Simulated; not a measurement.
# RbBr2 at 3 levels of theory: results, times and hardware

RbBr2 has 3 atoms, and is taken here with a charge of −1 and with spin multiplicity 1. A run at the PBE0-D4/def2-TZVPD level (147 basis functions) took 1.6 s, on 4 threads of an AMD EPYC 9R45 (Zen 5). Every run below took under ten seconds.

Neighbour distances: Rb–Br 3.20 Å, Br–Br 2.96 Å. Single points, computed with an electronic-structure code. Settings: def2-TZVPD (147 functions); core potential. Each one ran with 4 threads of an AMD EPYC 9R45 (Zen 5).

| Method | Energy (hartree) | HOMO–LUMO gap (eV) | Wall time | Notes |
| --- | --- | --- | --- | --- |
| PBE-D4 | −5171.77884 | 0.01 | 1.1 s | no search from other starts; started from an earlier run |
| r²SCAN-D4 | −5172.53924 | 0.49 | 1.1 s | no search from other starts; started from an earlier run |
| PBE0-D4 | −5171.95727 | 1.24 | 1.6 s |  |

No ratio to PBE-D4 is drawn for r²SCAN-D4 or PBE0-D4, because of different settings or a start from an earlier run. The highest filled level lies above zero in at least one run, where the extra charge is then held only by the finite basis.

The PBE0-D4 run was launched with `dft run in.yaml --threads 4 --pin off --events-out ev --progress --plain --max-ram 3916MiB`.

Each time is the wall time of a single run on a shared host, where other jobs can slow it. The times of the program are those of a development build of December 2026. Unless noted, its times include a search for a lower state from other starts. The results hold for the settings shown, and need not be converged.
